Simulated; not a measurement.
AlGeNH7 at 2 levels of theory: results, times and hardware

AlGeNH7 has 10 atoms, and is taken here with a charge of +1 and with spin multiplicity 1. A run at the r²SCAN-D4/def2-SVP level (99 basis functions) needed 1.9 s, on 2 threads of an Arm Neoverse V1. Every run below took under ten seconds.

Neighbour distances: Al–Ge 2.56 Å, Ge–N 2.29 Å, Al–H 1.53 to 1.80 Å, N–H 1.02 Å. Single points, computed with an electronic-structure code. Hardware for each run: 2 threads of an Arm Neoverse V1.

Method     Basis                    Energy (hartree)  Wall time  Notes
r²SCAN-D4  def2-SVP (99 functions)  −2377.67503       1.9 s      no search from other starts
HF         STO-3G (39 functions)    −2348.32635       0.18 s

No ratio is drawn from the two times, since the runs differ in settings.

The r²SCAN-D4/def2-SVP run was launched with:
    dft run input.yaml --threads 2 --pin off --max-ram 4350MiB --events-out events.jsonl --progress --plain --runs-dir runs

Times are wall-clock times, each measured once on a shared host, where other jobs can slow it. The times of the program are those of a development build of December 2026. Unless noted, its times include a search for a lower state from other starts. Results belong to these settings; their convergence is not shown here.
